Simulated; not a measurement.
The cost of calculations on Sb3Se3

Sb3Se3 has 6 atoms, and is taken here with a charge of +1 and with spin multiplicity 1. A run at the RPA@PBE/def2-TZVP level (294 basis functions) took 16 s, on 4 threads of an AMD EPYC 7B13 (Zen 3), building on an earlier run. Every run below took under a minute.

Neighbour distances: Sb–Sb 2.88 Å, Sb–Se 2.48 to 2.65 Å. Single points, run with an electronic-structure code. Settings: def2-TZVP (294 functions); no search from other starts; core potential; started from an earlier run. Hardware for each run: 4 threads of an AMD EPYC 7B13 (Zen 3).

Method     Energy (hartree)  Correlation energy (hartree)  HOMO–LUMO gap (eV)  Wall time  Notes
PBE-D4     −7924.35322       –                             1.45                6.0 s      also forces
r²SCAN-D4  −7925.65810       –                             1.59                10 s
HF         −7917.26582       –                             7.04                20 s
HSE06-D4   −7924.59287       –                             2.07                14 s
PBE0-D4    −7924.58617       –                             2.79                17 s
B2PLYP     −7923.64167       –                             –                   20 s       39 frozen orbitals
MP2        −7919.08109       −1.81520                      –                   17 s       39 frozen orbitals
RPA@PBE    −7919.65856       −2.50675                      –                   16 s       39 frozen orbitals

No ratio to PBE-D4 is drawn for the higher levels, since the runs differ in settings.

The RPA@PBE run was launched with:
    dft run in.yaml --threads 4 --pin off --events-out ev --progress --plain --max-ram 4787MiB

Times are wall-clock times, each measured once on a shared host, where other jobs can slow it. The times of the program are those of a development build of December 2026. Results belong to these settings; their convergence is not shown here.
